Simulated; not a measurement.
# What PBE and PBE0 cost for Al12P11F3

Al12P11F3 has 26 atoms, and is taken here with a charge of +1 and with spin multiplicity 2. A run at the PBE0-D4/def2-SVP level (456 basis functions) needed 22 s, on one NVIDIA H100 GPU and 2 threads of an AMD EPYC 7R13 (Zen 3). Every run below took under a minute.

Neighbour distances: Al–P 2.18 to 2.84 Å, Al–Al 2.73 to 3.01 Å, Al–F 1.67 to 1.95 Å. Single points, run with an electronic-structure code. Settings: unrestricted. Each run used one NVIDIA H100 GPU and 2 threads of an AMD EPYC 7R13 (Zen 3).

| Method | Basis | Energy (hartree) | Wall time | Notes |
| --- | --- | --- | --- | --- |
| PBE-D4 | def2-SVP (456 functions) | −6958.50082 | 15 s | no search from other starts; density fitting; started from an earlier run |
| B97M-V | def2-SVP (456 functions) | −6960.28114 | 20 s | no search from other starts; density fitting; started from an earlier run |
| r²SCAN | 6-31G (326 functions) | −6962.71702 | 57 s |  |
| PBE0-D4 | def2-SVP (456 functions) | −6959.06702 | 22 s | no search from other starts; density fitting |

No ratio to PBE-D4/def2-SVP is drawn for B97M-V/def2-SVP, r²SCAN/6-31G or PBE0-D4/def2-SVP, because of different settings or a start from an earlier run.

The PBE0-D4/def2-SVP run was launched with `dft run in.yaml --threads 2 --pin off --events-out ev --progress --plain --max-ram 32768MiB --backend cuda --devices 0, --max-vram 18GiB`.

Times are wall-clock times, each measured once on a shared host, where other jobs can slow it. Other jobs may have used the GPU too. The times of the program are those of a development build of December 2026. Unless noted, its times include a search for a lower state from other starts. The results hold for the settings shown, and need not be converged.
